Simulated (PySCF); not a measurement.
# C6H6Cl2 at 2 levels of theory: results, times and hardware

C6H6Cl2 (SMILES ClC1=CC=C(Cl)CC1) has 14 atoms, and is taken here as neutral and with spin multiplicity 1. A TDDFT calculation at the PBE0/def2-SVPD level (222 basis functions) finished in 56 s in PySCF, on 1 thread of an Arm Neoverse N1. Every run below took under a minute.

Neighbour distances: C–Cl 1.72 Å, C–C 1.33 to 1.53 Å, C–H 1.08 to 1.10 Å. TDDFT calculations with polarisability, run with PySCF 2.14.0 (with in-house routines). Settings: density fitting. Hardware for each run: 1 thread of an Arm Neoverse N1.

| Method | Basis | Lowest singlet excitation (eV) | HOMO–LUMO gap (eV) | Wall time | Notes |
| --- | --- | --- | --- | --- | --- |
| PBE0 | def2-SVPD (222 functions) | 4.34 | 4.97 | 56 s | 6 singlets and 2 triplets |
| mPW1PW91 | def2-SVP (150 functions) | 4.47 | 5.06 | 30 s | 6 singlets and 2 triplets |

No cost ratio is given, since the runs differ in settings.

Each time is the wall time of a single run on a host shared with other jobs, which makes it rough. Results belong to these settings; their convergence is not shown here.
